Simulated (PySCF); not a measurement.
# How long does PBE0 take for C7H14O4?

C7H14O4 (SMILES COCCOCCOC(C)=O) has 25 atoms, and is taken here as neutral and with spin multiplicity 1. A run at the PBE0/def2-SVP level (224 basis functions) needed 16 s in PySCF, on 1 thread of an Intel Xeon 6975P-C (Granite Rapids).

Neighbour distances: C–O 1.20 to 1.42 Å, C–C 1.50 to 1.53 Å, C–H 1.09 to 1.10 Å. NMR calculation, run with PySCF 2.14.0 (with in-house routines). Settings: 6-31G* (182 functions); density fitting. ωB97X-D took 33 s on 1 thread of an Intel Xeon 6975P-C (Granite Rapids). Result: mean C shielding 123.4 ppm, mean H shielding 29.11 ppm, HOMO–LUMO gap 11.35 eV.

The geometry is the same as above. Single point, run with PySCF 2.14.0 (with in-house routines). Settings: def2-SVP (224 functions); density fitting. PBE0 took 16 s on 1 thread of an Intel Xeon 6975P-C (Granite Rapids). Result: energy −574.97518 hartree, HOMO–LUMO gap 7.49 eV, dipole 1.89 D.

Times are wall-clock times, each measured once on a host shared with other jobs, which makes it rough. Results belong to these settings; their convergence is not shown here.
